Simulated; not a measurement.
CH6BrGaSi at 11 levels of theory: results, times and hardware

CH6BrGaSi (SMILES C[SiH2][GaH][Br]) has 10 atoms, and is taken here as neutral and with spin multiplicity 1. A run at the CCSD(T)/def2-TZVPP level (253 basis functions) finished in 3.4 min, on 4 threads of an AMD EPYC 7B13 (Zen 3). Every run below took under five minutes.

Neighbour distances include: Ga–Br 2.32 Å, Ga–Si 2.41 Å, Si–C 1.87 Å, Ga–H 1.57 Å. Single points, run with an electronic-structure code. Each one ran with 4 threads of an AMD EPYC 7B13 (Zen 3).

Method      Basis                       Energy (hartree)  Correlation energy (hartree)  HOMO–LUMO gap (eV)  Dipole (D)  Wall time  Notes
BLYP-D4     def2-TZVPP (253 functions)  −4830.38230       –                             3.50                –           2.2 s
revPBE-D4   def2-TZVPP (253 functions)  −4829.89238       –                             3.62                –           2.1 s
B97M-V      def2-TZVPP (253 functions)  −4829.40505       –                             3.94                –           8.5 s
r²SCAN-D4   def2-TZVPP (253 functions)  −4830.23086       –                             3.99                2.07        4.4 s      also forces
HSE06-D4    def2-TZVPP (253 functions)  −4829.58359       –                             4.66                –           4.2 s
PBE0-D4     def2-TZVPP (253 functions)  −4829.58965       –                             5.42                –           3.9 s
r²SCAN0-D4  def2-TZVPP (253 functions)  −4830.19878       –                             5.68                –           5.5 s
PBE-QIDH    def2-TZVPP (253 functions)  −4828.84569       –                             –                   –           6.5 s      24 frozen orbitals
MP2         def2-QZVPP (485 functions)  −4827.54482       −1.38968                      –                   –           24 s       24 frozen orbitals
RPA@PBE     def2-TZVPP (253 functions)  −4827.30245       −1.31880                      –                   –           5.5 s      24 frozen orbitals
CCSD(T)     def2-TZVPP (253 functions)  −4826.92906       −0.87407                      –                   –           3.4 min    24 frozen orbitals

With matching settings and hardware, PBE-QIDH/def2-TZVPP took about 3.0 times as long as BLYP-D4/def2-TZVPP, RPA@PBE/def2-TZVPP about 2.5 times and CCSD(T)/def2-TZVPP about 93 times. No ratio to BLYP-D4/def2-TZVPP is drawn for r²SCAN-D4/def2-TZVPP or MP2/def2-QZVPP, since the runs differ in settings.

The CCSD(T)/def2-TZVPP run was launched with:
    dft run in.yaml --threads 4 --pin off --events-out ev --progress --plain --max-ram 10444MiB

Times are wall-clock times, each measured once on a host shared with other jobs, which makes it rough. The times of the program are those of a development build of December 2026. Unless noted, its times include a search for a lower state from other starts. Results belong to these settings; their convergence is not shown here.
